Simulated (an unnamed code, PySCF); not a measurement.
# Timings for C4H6FNO2: r²SCAN, CCSD(T) and more

C4H6FNO2 (SMILES COC(F)=CC(N)=O) has 14 atoms, and is taken here as neutral and with spin multiplicity 1. A run at the CCSD(T)/def2-SVP level (142 basis functions) finished in 36 s in the unnamed code, on 4 threads of an Arm Neoverse V2.

Neighbour distances include: C–F 1.33 Å, C–O 1.22 to 1.42 Å, C–N 1.36 Å, C–C 1.34 to 1.48 Å. Single points, computed with the unnamed code. Each run used 4 threads of an Arm Neoverse V2.

| Method | Basis | Energy (hartree) | Correlation energy (hartree) | Wall time | Notes |
| --- | --- | --- | --- | --- | --- |
| MP2 | def2-TZVPP (332 functions) | −460.31221 | −1.55617 | 9.0 s | 8 frozen orbitals |
| CCSD(T) | def2-SVP (142 functions) | −459.53094 | −1.31960 | 36 s | 8 frozen orbitals |

No cost ratio is given, since the runs differ in settings.

Another geometry was used too. Neighbour distances include: C–F 1.35 Å, C–O 1.21 to 1.42 Å, C–N 1.35 Å, C–C 1.33 to 1.48 Å. NMR calculation, computed with PySCF 2.14.0 (with in-house routines). Settings: pcSseg-1 (166 functions); density fitting; B3LYP. Result: mean C shielding 61.6 ppm, mean H shielding 27.30 ppm, HOMO–LUMO gap 6.25 eV.

Another geometry was used too. Neighbour distances include: C–F 1.35 Å, C–O 1.21 to 1.42 Å, C–N 1.36 Å, C–C 1.34 to 1.47 Å. Single point, computed with the unnamed code. Settings: def2-SVP (142 functions); no search from other starts. r²SCAN-D4 took 1.6 s on 4 threads of an Arm Neoverse V2. Result: energy −460.48353 hartree.

The CCSD(T)/def2-SVP run was launched with `dft run input.yaml --threads 4 --pin off --max-ram 7830MiB --events-out events.jsonl --progress --plain --runs-dir runs`.

Each time is the wall time of a single run on a shared host, where other jobs can slow it. The times of the unnamed code are those of a development build of December 2026. Unless noted, its times include a search for a lower state from other starts. Results belong to these settings; their convergence is not shown here.
